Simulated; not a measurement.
# What PBE and CCSD(T) cost for CH3FGeO

CH3FGeO (SMILES F[CH]1[O][GeH2]1) has 7 atoms, and is taken here as neutral and with spin multiplicity 1. A run at the CCSD(T)/def2-SVP level (89 basis functions) took 26 s, on 1 thread of an Arm Neoverse V2. Every run below took under five minutes.

Neighbour distances include: Ge–O 1.87 Å, Ge–C 1.92 Å, C–F 1.36 Å, C–O 1.36 Å. Single points, computed with an electronic-structure code. Settings: def2-SVP (89 functions). Each one ran with 1 thread of an Arm Neoverse V2.

| Method | Energy (hartree) | Correlation energy (hartree) | HOMO–LUMO gap (eV) | Wall time | Notes |
| --- | --- | --- | --- | --- | --- |
| BLYP | −2291.51724 | – | 4.07 | 5.7 s |  |
| PBE | −2290.96781 | – | 4.13 | 5.7 s |  |
| r²SCAN | −2291.39422 | – | 4.53 | 13 s |  |
| HF | −2288.77817 | – | 12.05 | 2.4 s |  |
| HSE06 | −2291.00976 | – | 5.36 | 7.5 s |  |
| PBE0 | −2291.01811 | – | 6.13 | 7.5 s |  |
| ωB97M-V | −2291.31435 | – | 10.21 | 59 s |  |
| B2PLYP | −2290.93759 | – | – | 11 s | 12 frozen orbitals |
| MP2 | −2289.51434 | −0.73617 | – | 3.3 s | 12 frozen orbitals |
| RPA@PBE | −2289.82889 | −1.10730 | – | 11 s | 12 frozen orbitals |
| CCSD(T) | −2289.55129 | −0.77312 | – | 26 s | 12 frozen orbitals |

At the same numerical settings on the same kind of machine, ωB97M-V took about 10 times as long as PBE, B2PLYP about 1.8 times and RPA@PBE about 1.8 times. No ratio to PBE is drawn for MP2 or CCSD(T), since the runs differ in settings. MP2 gives 95 % of the correlation energy of CCSD(T).

The CCSD(T) run was launched with `dft run job.yaml --threads 1 --pin off --max-ram 2610MiB --events-out events.jsonl --progress --plain --runs-dir runs`.

Times are wall-clock times, each measured once on a shared host, where other jobs can slow it. The program was a development build of December 2026, and later builds may differ in speed. Unless noted, its times include a search for a lower state from other starts. The results hold for the settings shown, and need not be converged.
